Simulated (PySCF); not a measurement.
# The cost of calculations on C9H8

C9H8 (SMILES C#CC12C3C4C3C1(C)C42) has 17 atoms, and is taken here as neutral and with spin multiplicity 1. An NMR calculation at the PBE0/pcSseg-1 level (193 basis functions) needed 28 s in PySCF, on 1 thread of an Arm Neoverse V2. Every run below took under a minute.

Neighbour distances: C–C 1.20 to 1.55 Å, C–H 1.05 to 1.09 Å. NMR calculations, computed with PySCF 2.14.0 (with in-house routines). Settings: density fitting. Each run used 1 thread of an Arm Neoverse V2.

| Method | Basis | Mean C shielding (ppm) | Mean H shielding (ppm) | HOMO–LUMO gap (eV) | Wall time | Notes |
| --- | --- | --- | --- | --- | --- | --- |
| BHandHLYP | 3-21G (97 functions) | 169.7 | 31.42 | 9.69 | 14 s | also fields on a grid |
| PBE0 | pcSseg-1 (193 functions) | 144.1 | 29.85 | 7.05 | 28 s | also field gradients |

No ratio is drawn from the two times, since the runs differ in settings.

Times are wall-clock times, each measured once on a host shared with other jobs, which makes it rough. Results belong to these settings; their convergence is not shown here.
